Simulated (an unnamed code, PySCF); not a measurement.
C3H3ClO2 at 6 levels of theory: results, times and hardware

C3H3ClO2 (SMILES C=C(Cl)C(=O)O) has 9 atoms, and is taken here as neutral and with spin multiplicity 1. A run at the CCSD(T)/def2-SVP level (103 basis functions) needed 9.6 s in the unnamed code, on 2 threads of an Intel Xeon at 2.7 GHz.

Neighbour distances include: C–Cl 1.72 Å, C–O 1.20 to 1.34 Å, C–C 1.34 to 1.50 Å, O–H 0.97 Å. NMR calculations, computed with PySCF 2.14.0 (with in-house routines). Settings: pcSseg-1 (124 functions); density fitting. Hardware for each run: 1 thread of an Arm Neoverse V1.

Method  Mean C shielding (ppm)  Mean H shielding (ppm)  HOMO–LUMO gap (eV)
BP86    34.3                    25.12                   4.05
PBE     34.8                    25.06                   4.05
PBE0    36.7                    24.96                   6.16

Another geometry was used too. Neighbour distances include: C–Cl 1.74 Å, C–O 1.22 to 1.35 Å, C–C 1.35 to 1.50 Å, O–H 0.98 Å. Single points, run with the unnamed code. Hardware for each run: 2 threads of an Intel Xeon at 2.7 GHz.

Method   Basis                       Energy (hartree)  Correlation energy (hartree)  Wall time  Notes
MP2      def2-TZVPP (239 functions)  −725.81125        −1.12647                      6.6 s      10 frozen orbitals
CCSD(T)  def2-SVP (103 functions)    −725.16771        −0.95517                      9.6 s      10 frozen orbitals

No cost ratio is given, since the runs differ in settings.

Another geometry was used too. Neighbour distances include: C–Cl 1.72 Å, C–O 1.20 to 1.33 Å, C–C 1.33 to 1.49 Å, O–H 0.97 Å. Single point, run with the unnamed code. Settings: def2-SVP (103 functions); no search from other starts. r²SCAN-D4 took 1.5 s on 2 threads of an Intel Xeon at 2.7 GHz. Result: energy −726.25062 hartree.

The CCSD(T)/def2-SVP run was launched with:
    dft run input.yaml --threads 2 --pin off --max-ram 4350MiB --events-out events.jsonl --progress --plain --runs-dir runs

Each time is the wall time of a single run on a shared host, where other jobs can slow it. The unnamed code was a development build of December 2026, and later builds may differ in speed. Unless noted, its times include a search for a lower state from other starts. Results belong to these settings; their convergence is not shown here.
